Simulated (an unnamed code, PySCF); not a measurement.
The cost of calculations on C5H10S2

C5H10S2 (SMILES CSSCC1CC1) has 17 atoms, and is taken here as neutral and with spin multiplicity 1. An NMR calculation at the PBE0/pcSseg-1 level (183 basis functions) finished in PySCF.

Neighbour distances: S–S 2.03 Å, C–S 1.83 to 1.84 Å, C–C 1.50 Å, C–H 1.08 to 1.09 Å. Single points, run with the unnamed code. Hardware for each run: 4 threads of an Arm Neoverse V2.

Method     Basis                     Energy (hartree)  Wall time  Notes
r²SCAN-D4  def2-SVP (156 functions)  −992.33966        2.1 s      no search from other starts
HF         STO-3G (53 functions)     −979.18215        0.20 s

No cost ratio is given, since the runs differ in settings.

Another geometry was used too. Neighbour distances: S–S 2.03 Å, C–S 1.82 to 1.84 Å, C–C 1.50 Å, C–H 1.08 to 1.09 Å. NMR calculation, computed with PySCF 2.14.0 (with in-house routines). Settings: pcSseg-1 (183 functions); density fitting; PBE0. Result: mean C shielding 164.9 ppm, mean H shielding 30.24 ppm, HOMO–LUMO gap 6.50 eV.

The r²SCAN-D4/def2-SVP run was launched with:
    dft run input.yaml --threads 4 --pin off --max-ram 7830MiB --events-out events.jsonl --progress --plain --runs-dir runs

Times are wall-clock times, each measured once on a host shared with other jobs, which makes it rough. The unnamed code was a development build of December 2026, and later builds may differ in speed. Unless noted, its times include a search for a lower state from other starts. The results hold for the settings shown, and need not be converged.
